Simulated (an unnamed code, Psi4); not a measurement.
# C3H4N2 at 14 levels of theory: results, times and hardware

C3H4N2 (SMILES c1c[nH]cn1) has 9 atoms, and is taken here as neutral and with spin multiplicity 3, which need not be its ground state. A run at the CCSD(T)/def2-SVP level (90 basis functions) took 2.2 min in the unnamed code, on 1 thread of an Arm Neoverse V2.

Neighbour distances: C–N 1.31 to 1.37 Å, C–C 1.37 Å, N–H 1.00 Å, C–H 1.08 Å. Single points, computed with the unnamed code. Settings: def2-SVP (90 functions); unrestricted. Hardware for each run: 1 thread of an Arm Neoverse V2.

| Method | Energy (hartree) | Correlation energy (hartree) | Wall time | Notes |
| --- | --- | --- | --- | --- |
| BLYP | −225.79382 | – | 15 s |  |
| PBE | −225.60728 | – | 16 s |  |
| r²SCAN | −225.75568 | – | 26 s |  |
| HF | −224.51127 | – | 12 s |  |
| B3LYP | −225.87932 | – | 18 s |  |
| PBE0 | −225.62432 | – | 19 s |  |
| ωB97M-V | −225.78732 | – | 2.6 min |  |
| B2PLYP | −225.63591 | – | 16 s | 5 frozen orbitals |
| MP2 | −225.15941 | −0.64814 | 8.1 s | 5 frozen orbitals |
| RPA@PBE | −225.53255 | −1.07380 | 30 s | 5 frozen orbitals |
| CCSD(T) | −225.23844 | −0.72717 | 2.2 min | 5 frozen orbitals |

No ratio to PBE is drawn for the higher levels, because of different settings or searches for a lower state. ⟨S²⟩ of the unrestricted determinant reaches 2.22, against 2.00 for a pure spin state. MP2 gives 89 % of the correlation energy of CCSD(T).

The geometry is the same as above. Single points, computed with Psi4 1.11. Settings: def2-SVP (90 functions); unrestricted.

| Method | Energy (hartree) | Correlation energy (hartree) | Dipole (D) | Notes |
| --- | --- | --- | --- | --- |
| PBE | −225.60728 | – | 2.97 | also forces |
| r²SCAN | −225.75569 | – | 3.00 |  |
| HF | −224.49301 | – | 3.35 | also forces |
| HSE06 | −225.64329 | – | 3.01 |  |
| B2PLYP | −225.63587 | – | – | 5 frozen orbitals; density fitting for correlation |
| MP2 | −225.16852 | −0.67551 | – | 5 frozen orbitals |
| MP3 | −225.19734 | −0.70432 | – | 5 frozen orbitals |
| CCSD | −225.21132 | −0.71831 | – | 5 frozen orbitals |

MP2 gives 94 % of the correlation energy of CCSD. The T1 diagnostic reaches 0.060, so coupled cluster is less dependable here than usual.

The CCSD(T) run was launched with `dft run run.yaml --threads 1 --pin off --max-ram 3480MiB --events-out events.jsonl --progress --plain --runs-dir runs`.

Times are wall-clock times, each measured once on a shared host, where other jobs can slow it. The unnamed code was a development build of December 2026, and later builds may differ in speed. Unless noted, its times include a search for a lower state from other starts. Results belong to these settings; their convergence is not shown here.
